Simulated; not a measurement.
Timings for Mg4H8: PBE, CCSD(T) and more

Mg4H8 has 12 atoms, and is taken here as neutral and with spin multiplicity 1. A run at the CCSD(T)/def2-TZVP level (176 basis functions) finished in 78 s, on 4 threads of an AMD EPYC 7B13 (Zen 3), building on an earlier run. Every run below took under five minutes.

Neighbour distances: Mg–Mg 2.83 to 2.98 Å, Mg–H 1.71 to 2.09 Å. Single points, run with an electronic-structure code. Settings: def2-TZVP (176 functions); no search from other starts; started from an earlier run. Hardware for each run: 4 threads of an AMD EPYC 7B13 (Zen 3).

Method     Energy (hartree)  Correlation energy (hartree)  HOMO–LUMO gap (eV)  Wall time  Notes
PBE-D4     −804.58840        –                             3.53                1.5 s
B97M-V     −804.99018        –                             3.96                5.5 s
r²SCAN-D4  −805.00176        –                             4.16                3.0 s
HF         −803.07408        –                             10.42               1.2 s
LC-ωPBE    −804.82820        –                             9.85                1.9 s
PBE0-D4    −804.67955        –                             5.34                2.0 s
ωB97M-V    −805.02443        –                             8.87                7.0 s
RPA@PBE    −804.49568        −1.46714                      –                   3.5 s      4 frozen orbitals
CCSD(T)    −804.02989        −0.95578                      –                   78 s       4 frozen orbitals

No ratio to PBE-D4 is drawn for the higher levels, because of a start from an earlier run.

The CCSD(T) run was launched with:
    dft run in.yaml --threads 4 --pin off --events-out ev --progress --plain --max-ram 3916MiB

Times are wall-clock times, each measured once on a host shared with other jobs, which makes it rough. The program was a development build of December 2026, and later builds may differ in speed. The results hold for the settings shown, and need not be converged.
